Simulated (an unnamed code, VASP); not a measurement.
# The cost of calculations on MgMnN2

The system is a crystal of composition MgMnN2. A relaxation of cell and atoms at the r²SCAN level (4 atoms, 18×18×18 k mesh) needed 10 min in the unnamed code, on 1 thread of an Arm Neoverse V2.

Starting cell: 4 atoms, space group R-3m, edges of 5.201 Å, angles of 33°, 9.27 Å³ per atom. Relaxation of cell and atoms, computed with the unnamed code. Further output: populations. Settings: plane waves to 500 eV with PAW; an 18×18×18 k mesh; spin-polarised. r²SCAN took 10 min on 1 thread of an Arm Neoverse V2. Result: relaxed volume 9.10 Å³/atom, gap 0.62 eV, net moment 3.00 μB.

The cell is the same as at the start above. Single point with forces, stress, populations and fields on a grid, run with VASP 6.6.1. Settings: plane waves to 600 eV with PAW (Mg, Mn_pv, N); a 6×6×6 k mesh; spin-polarised; PBE. Result: no gap, pressure −0.2 GPa, largest force 0.055 eV/Å, net moment 2.97 μB.

The r²SCAN run was launched with `dft run input.yaml --threads 1 --pin off --max-ram 2560MiB --backend cpu --events-out ev --progress --plain --runs-dir out`.

Each time is the wall time of a single run on a host shared with other jobs, which makes it rough. The unnamed code was a development build of December 2026, and later builds may differ in speed. With spin, its times can include a search for a lower state. Gaps are read on the k mesh, which can miss the band edges. Some runs may not have reached the lowest state. Results belong to these settings; their convergence is not shown here.
